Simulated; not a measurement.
# C3FeO3: results and run times by method

C3FeO3 has 7 atoms, and is taken here with a charge of −1 and with spin multiplicity 2. A run at the PBE0-D4/def2-SVPD level (163 basis functions) needed 22 s, on 4 threads of an Intel Xeon at 2.5 GHz (Skylake/Cascade Lake). Every run below took under ten minutes.

Neighbour distances: Fe–C 1.78 Å, C–O 1.17 Å. Single points, computed with an electronic-structure code. Settings: unrestricted. Each run used 4 threads of an Intel Xeon at 2.5 GHz (Skylake/Cascade Lake).

| Method | Basis | Energy (hartree) | Wall time | Notes |
| --- | --- | --- | --- | --- |
| LDA | def2-TZVPPD | −1598.94069 | 82 s |  |
| PBE-D4 | def2-TZVPPD | −1603.41114 | 2.1 min |  |
| r²SCAN-D4 | def2-TZVPPD | −1603.78879 | 3.0 min |  |
| B3LYP-D4 | def2-TZVPPD | −1603.98501 | 66 s |  |
| PBE0-D4 | def2-SVPD (163 functions) | −1602.78416 | 22 s |  |
| ωB97M-V | def2-TZVPPD | −1603.75744 | 6.4 min |  |
| B2PLYP | def2-TZVPPD | −1603.57526 | 4.0 min | 11 frozen orbitals |

No ratio to PBE-D4/def2-TZVPPD is drawn for the higher levels, because of different settings or searches for a lower state. ⟨S²⟩ of the unrestricted determinant reaches 1.42, against 0.75 for a pure spin state.

The PBE0-D4/def2-SVPD run was launched with `dft run input.yaml --threads 4 --pin off --max-ram 10240MiB --backend cpu --events-out ev --progress --plain --runs-dir out`.

Times are wall-clock times, each measured once on a host shared with other jobs, which makes it rough. The program was a development build of December 2026, and later builds may differ in speed. Unless noted, its times include a search for a lower state from other starts. Results belong to these settings; their convergence is not shown here.
